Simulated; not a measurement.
# C4H3Br: results and run times by method

C4H3Br (SMILES C#CC=CBr) has 8 atoms, and is taken here as neutral and with spin multiplicity 1. A run at the CCSD(T)/def2-SVP level (103 basis functions) took 20 s, on 2 threads of an Intel Xeon at 2.5 GHz (Skylake/Cascade Lake). Every run below took under a minute.

Neighbour distances: C–Br 1.88 Å, C–C 1.21 to 1.42 Å, C–H 1.07 to 1.10 Å. Single points, run with an electronic-structure code. Each one ran with 2 threads of an Intel Xeon at 2.5 GHz (Skylake/Cascade Lake).

| Method | Basis | Energy (hartree) | Correlation energy (hartree) | HOMO–LUMO gap (eV) | Dipole (D) | Wall time | Notes |
| --- | --- | --- | --- | --- | --- | --- | --- |
| PBE0 | def2-TZVPD (232 functions) | −2727.85614 | – | 5.67 | 1.12 | 18 s | also forces |
| MP2 | def2-TZVPP (214 functions) | −2726.49134 | −0.89526 | – | – | 14 s | 13 frozen orbitals |
| CCSD(T) | def2-SVP (103 functions) | −2725.90747 | −0.79966 | – | – | 20 s | 13 frozen orbitals |

No ratio to PBE0/def2-TZVPD is drawn for MP2/def2-TZVPP or CCSD(T)/def2-SVP, since the runs differ in settings.

Another geometry was used too. Neighbour distances: C–Br 1.89 Å, C–C 1.20 to 1.41 Å, C–H 1.05 to 1.08 Å. Single point, run with an electronic-structure code. Settings: def2-SVP (103 functions); no search from other starts. r²SCAN-D4 took 3.3 s on 2 threads of an Intel Xeon at 2.5 GHz (Skylake/Cascade Lake). Result: energy −2727.75777 hartree, HOMO–LUMO gap 4.20 eV.

The CCSD(T)/def2-SVP run was launched with `dft run input.yaml --threads 2 --pin off --max-ram 5220MiB --events-out events.jsonl --progress --plain --runs-dir runs`.

Times are wall-clock times, each measured once on a shared host, where other jobs can slow it. The times of the program are those of a development build of December 2026. Unless noted, its times include a search for a lower state from other starts. The results hold for the settings shown, and need not be converged.
